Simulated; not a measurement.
# C7H8 at 3 levels of theory: results, times and hardware

C7H8 (SMILES C=CC1=CC=CC1) has 15 atoms, and is taken here as neutral and with spin multiplicity 1. A run at the CCSD(T)/def2-SVP level (138 basis functions) needed 20 s, on 2 threads of an Intel Xeon Gold 6455B (Sapphire Rapids). Every run below took under a minute.

Neighbour distances: C–C 1.36 to 1.51 Å, C–H 1.10 to 1.11 Å. Single points, run with an electronic-structure code. Each one ran with 2 threads of an Intel Xeon Gold 6455B (Sapphire Rapids).
- MP2 (def2-TZVPP, 329 functions; 7 frozen orbitals): 9.3 s; energy −270.89729 hartree, correlation energy −1.12499 hartree
- CCSD(T) (def2-SVP, 138 functions; 7 frozen orbitals): 20 s; energy −270.50956 hartree, correlation energy −1.02954 hartree

No ratio is drawn from the two times, since the runs differ in settings.

Another geometry was used too. Neighbour distances: C–C 1.33 to 1.50 Å, C–H 1.07 to 1.09 Å. Single point, run with an electronic-structure code. Settings: def2-SVP (138 functions); no search from other starts. r²SCAN-D4 took 1.6 s on 2 threads of an Intel Xeon Gold 6455B (Sapphire Rapids). Result: energy −271.14231 hartree, HOMO–LUMO gap 3.18 eV.

The CCSD(T)/def2-SVP run was launched with `dft run input.yaml --threads 2 --pin off --max-ram 5220MiB --events-out events.jsonl --progress --plain --runs-dir runs`.

Times are wall-clock times, each measured once on a shared host, where other jobs can slow it. The program was a development build of December 2026, and later builds may differ in speed. Unless noted, its times include a search for a lower state from other starts. The results hold for the settings shown, and need not be converged.
